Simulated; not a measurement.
# Timings for CH3BBrClSi: HF and r²SCAN

CH3BBrClSi (SMILES ClB=C[SiH2]Br) has 8 atoms, and is taken here as neutral and with spin multiplicity 1. A run at the r²SCAN-D4/def2-SVP level (111 basis functions) finished in 1.9 s, on 2 threads of an Arm Neoverse V2. Every run below took under ten seconds.

Neighbour distances include: Si–Br 2.23 Å, B–Cl 1.63 Å, Si–C 1.86 Å, B–C 1.39 Å. Single points, computed with an electronic-structure code. Hardware for each run: 2 threads of an Arm Neoverse V2.

| Method | Basis | Energy (hartree) | Wall time | Notes |
| --- | --- | --- | --- | --- |
| r²SCAN-D4 | def2-SVP (111 functions) | −3387.95146 | 1.9 s | no search from other starts |
| HF | STO-3G (49 functions) | −3348.39052 | 0.20 s |  |

No cost ratio is given, since the runs differ in settings.

The r²SCAN-D4/def2-SVP run was launched with `dft run input.yaml --threads 2 --pin off --max-ram 4350MiB --events-out events.jsonl --progress --plain --runs-dir runs`.

Each time is the wall time of a single run on a host shared with other jobs, which makes it rough. The program was a development build of December 2026, and later builds may differ in speed. Unless noted, its times include a search for a lower state from other starts. The results hold for the settings shown, and need not be converged.
